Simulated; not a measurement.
# B2Si: results and run times by method

B2Si has 3 atoms, and is taken here as neutral and with spin multiplicity 3, which need not be its ground state. A run at the CCSDT(Q)/cc-pVTZ level (94 basis functions) finished in 33 s, on one NVIDIA H100 GPU and 2 threads of an AMD EPYC 7R13 (Zen 3). Every run below took under a minute.

Neighbour distances: B–Si 1.87 Å, B–B 1.54 Å. Single points, run with an electronic-structure code.

| Method | Basis | Energy (hartree) | Correlation energy (hartree) | Wall time | Hardware | Notes |
| --- | --- | --- | --- | --- | --- | --- |
| PBE | cc-pVTZ (94 functions) | −338.73521 | – | 8.0 s | 1 × NVIDIA H100 + 2 threads, AMD EPYC 7R13 (Zen 3) | unrestricted |
| r²SCAN | cc-pVTZ (94 functions) | −338.90244 | – | 8.0 s | 1 × NVIDIA H100 + 2 threads, AMD EPYC 7R13 (Zen 3) | unrestricted |
| HF | cc-pVTZ (94 functions) | −338.11078 | – | 15 s | 1 thread, AMD EPYC 7R13 (Zen 3) | unrestricted |
| B3LYP | cc-pVTZ (94 functions) | −338.98474 | – | 5.5 s | 1 × NVIDIA H100 + 2 threads, AMD EPYC 7R13 (Zen 3) | unrestricted |
| HSE06 | cc-pVTZ (94 functions) | −338.75399 | – | 6.0 s | 1 × NVIDIA H100 + 2 threads, AMD EPYC 7R13 (Zen 3) | unrestricted |
| ωB97M-V | cc-pVTZ (94 functions) | −338.91255 | – | 5.5 s | 1 × NVIDIA H100 + 2 threads, AMD EPYC 7R13 (Zen 3) | unrestricted |
| B2PLYP | cc-pVTZ (94 functions) | −338.78255 | – | 7.5 s | 1 × NVIDIA H100 + 2 threads, AMD EPYC 7R13 (Zen 3) | 7 frozen orbitals; unrestricted |
| MP2 | cc-pVDZ (46 functions) | −338.26773 | −0.19986 | 2.6 s | 1 thread, Arm Neoverse V1 | no frozen orbitals; restricted open-shell |
| RPA@PBE | cc-pVTZ (94 functions) | −338.52370 | −0.46324 | 7.5 s | 1 × NVIDIA H100 + 2 threads, AMD EPYC 7R13 (Zen 3) | 7 frozen orbitals; unrestricted |
| CCSD(T) | cc-pVTZ (94 functions) | −338.37129 | −0.28710 | 29 s | 1 × NVIDIA H100 + 2 threads, AMD EPYC 7R13 (Zen 3) | 7 frozen orbitals; restricted open-shell |
| CCSDT(Q) | cc-pVTZ (94 functions) | −338.37740 | −0.29321 | 33 s | 1 × NVIDIA H100 + 2 threads, AMD EPYC 7R13 (Zen 3) | 7 frozen orbitals; restricted open-shell |

No ratio to PBE/cc-pVTZ is drawn for the higher levels, because of different hardware or settings or searches for a lower state. ⟨S²⟩ of the unrestricted determinant reaches 2.89, against 2.00 for a pure spin state. CCSDT(Q)/cc-pVTZ lies 6.11 millihartree below CCSD(T)/cc-pVTZ. The T1 diagnostic reaches 0.077, so coupled cluster is less dependable here than usual.

The CCSDT(Q)/cc-pVTZ run was launched with `dft run in.yaml --threads 2 --pin off --events-out ev --progress --plain --max-ram 24576MiB --backend cuda --devices 0, --max-vram 18GiB`.

Times are wall-clock times, each measured once on a shared host, where other jobs can slow it. Other jobs may have used the GPU too. The program was a development build of December 2026, and later builds may differ in speed. Unless noted, its times include a search for a lower state from other starts. Results belong to these settings; their convergence is not shown here.
